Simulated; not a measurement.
# What PBE and CCSD(T) cost for C3H9Cl4NZr

C3H9Cl4NZr has 18 atoms, and is taken here as neutral and with spin multiplicity 1. A run at the CCSD(T)/def2-TZVPP level finished in 44 s, on one NVIDIA H100 GPU and 4 threads of an AMD EPYC 7R13 (Zen 3). Every run below took under a minute.

Neighbour distances: Zr–Cl 2.35 to 2.36 Å, Zr–N 2.51 Å, C–N 1.47 Å, C–H 1.10 to 1.11 Å. Single points, computed with an electronic-structure code. Settings: def2-TZVPP; core potential. Each run used one NVIDIA H100 GPU and 4 threads of an AMD EPYC 7R13 (Zen 3).

| Method | Energy (hartree) | Dipole (D) | Wall time | Notes |
| --- | --- | --- | --- | --- |
| LDA | −2055.18471 | 5.45 | 2.0 s | also forces |
| PBE-D4 | −2061.85474 | 5.45 | 2.2 s | also forces |
| B97M-V | −2062.35316 | 5.56 | 3.0 s | also forces |
| r²SCAN-D4 | −2062.62317 | 5.69 | 2.3 s | also forces |
| B3LYP-D4 | −2062.92778 | 5.69 | 2.1 s | also forces |
| PBE0-D4 | −2062.00063 | 5.73 | 2.9 s | also forces |
| ωB97M-V | −2062.54963 | 5.78 | 3.6 s | also forces |
| PBE-QIDH | −2061.57817 | – | 2.8 s |  |
| MP2 | −2060.16044 | – | 1.7 s |  |
| CCSD(T) | −2060.33632 | – | 44 s |  |

No ratio to PBE-D4 is drawn for the higher levels, because of different settings or a GPU on a shared host.

Each time is the wall time of a single run on a host shared with other jobs, which makes it rough. Other jobs may have used the GPU too. The program was a development build of December 2026, and later builds may differ in speed. Unless noted, its times include a search for a lower state from other starts. The results hold for the settings shown, and need not be converged.
